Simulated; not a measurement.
# Timings for NbH3O4: PBE0, CCSD(T) and more

NbH3O4 has 8 atoms, and is taken here as neutral and with spin multiplicity 3, which need not be its ground state. A run at the CCSD(T)/def2-SVP level (102 basis functions) needed 2.6 min, on 2 threads of an Arm Neoverse N1. Every run below took under five minutes.

Neighbour distances: Nb–O 1.88 to 1.94 Å, O–H 0.96 to 0.97 Å. Single points, run with an electronic-structure code. Settings: unrestricted; core potential. Hardware for each run: 2 threads of an Arm Neoverse N1.

| Method | Basis | Energy (hartree) | Correlation energy (hartree) | Wall time | Notes |
| --- | --- | --- | --- | --- | --- |
| MP2 | def2-TZVPP (222 functions) | −359.17753 | −1.33997 | 49 s | 4 frozen orbitals |
| CCSD(T) | def2-SVP (102 functions) | −358.48108 | −1.04746 | 2.6 min | 4 frozen orbitals |

No ratio is drawn from the two times, since the runs differ in settings.

Another geometry was used too. Neighbour distances: Nb–O 1.70 to 1.90 Å, O–H 0.96 Å. Single point, computed with an electronic-structure code. Settings: def2-TZVPD (227 functions); unrestricted; core potential. PBE0 took 3.3 min on 2 threads of an Arm Neoverse N1. Result: energy −359.50602 hartree.

The CCSD(T)/def2-SVP run was launched with `dft run input.yaml --threads 2 --pin off --max-ram 5220MiB --events-out events.jsonl --progress --plain --runs-dir runs`.

Times are wall-clock times, each measured once on a shared host, where other jobs can slow it. The program was a development build of December 2026, and later builds may differ in speed. Unless noted, its times include a search for a lower state from other starts. Results belong to these settings; their convergence is not shown here.
